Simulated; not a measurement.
# What r²SCAN and CCSD(T) cost for CH3Cl2Ga

CH3Cl2Ga (SMILES Cl[CH2][GaH][Cl]) has 7 atoms, and is taken here as neutral and with spin multiplicity 1. A run at the CCSD(T)/def2-SVP level (97 basis functions) took 11 s, on 1 thread of an Intel Xeon at 2.7 GHz.

Neighbour distances include: Ga–Cl 2.15 Å, Ga–C 1.97 Å, C–Cl 1.79 Å, Ga–H 1.56 Å. Single points, computed with an electronic-structure code. Each one ran with 1 thread of an Intel Xeon at 2.7 GHz.
- MP2 (def2-TZVPP, 205 functions; 20 frozen orbitals): 8.4 s; energy −2882.72769 hartree, correlation energy −0.77526 hartree
- CCSD(T) (def2-SVP, 97 functions; 20 frozen orbitals): 11 s; energy −2882.00917 hartree, correlation energy −0.66654 hartree

No ratio is drawn from the two times, since the runs differ in settings.

Another geometry was used too. Neighbour distances include: Ga–Cl 2.08 Å, Ga–C 2.06 Å, C–Cl 1.79 Å, Ga–H 1.58 Å. Single point, run with an electronic-structure code. Settings: def2-SVP (97 functions); no search from other starts. r²SCAN-D4 took 2.1 s on 1 thread of an Intel Xeon at 2.7 GHz. Result: energy −2884.54518 hartree, HOMO–LUMO gap 4.42 eV.

The CCSD(T)/def2-SVP run was launched with `dft run input.yaml --threads 1 --pin off --max-ram 2610MiB --events-out events.jsonl --progress --plain --runs-dir runs`.

Times are wall-clock times, each measured once on a host shared with other jobs, which makes it rough. The program was a development build of December 2026, and later builds may differ in speed. Unless noted, its times include a search for a lower state from other starts. Results belong to these settings; their convergence is not shown here.
